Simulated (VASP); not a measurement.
# What PBE and r²SCAN cost for Sr2CrO4

The system is a crystal of composition Sr2CrO4. A run at the r²SCAN level (14 atoms, 6×6×5 k mesh) took 92 min in VASP, with 1 MPI rank on an Intel Xeon (Emerald Rapids).

Cell: 14 atoms, space group Cmcm, edges of 5.924, 5.924 and 7.729 Å, angles of 90°, 90° and 115.3°, 17.52 Å³ per atom. Single point with forces, stress and fields on a grid, run with VASP 6.6.1. Settings: plane waves to 660 eV with PAW (Cr_pv, O, Sr_sv); a 6×6×5 k mesh; no spin polarisation. r²SCAN took 92 min with 1 MPI rank on an Intel Xeon (Emerald Rapids). Result: no gap, pressure −6.1 GPa, largest force 0.742 eV/Å.

The forces show that the atoms are well away from equilibrium. The time of r²SCAN includes a first step with PBE, which took 24 min.

Another cell: 14 atoms, space group Cmcm, edges of 5.976, 5.976 and 7.798 Å, angles of 90°, 90° and 115.3°, 17.99 Å³ per atom. Single point with forces, stress and fields on a grid, computed with VASP 6.6.1. Settings: plane waves to 600 eV with PAW (Cr_pv, O, Sr_sv); a 6×6×5 k mesh; no spin polarisation. PBE took 18 min with 1 MPI rank on an AMD EPYC (Zen 5). Result: no gap, pressure −6.2 GPa, largest force 0.739 eV/Å.

The forces show that the atoms are well away from equilibrium.

Each step of the r²SCAN run was launched with `mpirun -np 1 vasp_std > vasp.out`.

Each time is the wall time of a single run on a shared host, where other jobs can slow it. Results belong to these settings; their convergence is not shown here.
